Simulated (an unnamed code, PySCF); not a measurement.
# C7H8 at 4 levels of theory: results, times and hardware

C7H8 (SMILES C#CC=CC=CC) has 15 atoms, and is taken here as neutral and with spin multiplicity 1. A run at the CCSD(T)/def2-SVP level (138 basis functions) needed 57 s in the unnamed code, on 2 threads of an Arm Neoverse V1.

Neighbour distances: C–C 1.22 to 1.49 Å, C–H 1.07 to 1.10 Å. Single points, run with the unnamed code. Hardware for each run: 2 threads of an Arm Neoverse V1.

| Method | Basis | Energy (hartree) | Correlation energy (hartree) | Wall time | Notes |
| --- | --- | --- | --- | --- | --- |
| MP2 | def2-TZVPP (329 functions) | −270.84919 | −1.11386 | 17 s | 7 frozen orbitals |
| CCSD(T) | def2-SVP (138 functions) | −270.46027 | −1.02153 | 57 s | 7 frozen orbitals |

No cost ratio is given, since the runs differ in settings.

Another geometry was used too. Neighbour distances: C–C 1.20 to 1.49 Å, C–H 1.05 to 1.09 Å. NMR calculation with field gradients and a triplet excitation, computed with PySCF 2.14.0 (with in-house routines). Settings: aug-cc-pVDZ (233 functions); density fitting; continuum solvent, water; PBE0. Result: mean C shielding 97.0 ppm, mean H shielding 27.16 ppm, HOMO–LUMO gap 4.98 eV.

Neighbour distances: C–C 1.20 to 1.49 Å, C–H 1.05 to 1.09 Å. Single point, computed with the unnamed code. Settings: def2-SVP (138 functions); no search from other starts. r²SCAN-D4 took 3.3 s on 2 threads of an Arm Neoverse V1. Result: energy −271.08677 hartree, HOMO–LUMO gap 3.45 eV.

The CCSD(T)/def2-SVP run was launched with `dft run input.yaml --threads 2 --pin off --max-ram 5220MiB --events-out events.jsonl --progress --plain --runs-dir runs`.

Times are wall-clock times, each measured once on a shared host, where other jobs can slow it. The unnamed code was a development build of December 2026, and later builds may differ in speed. Unless noted, its times include a search for a lower state from other starts. Results belong to these settings; their convergence is not shown here.
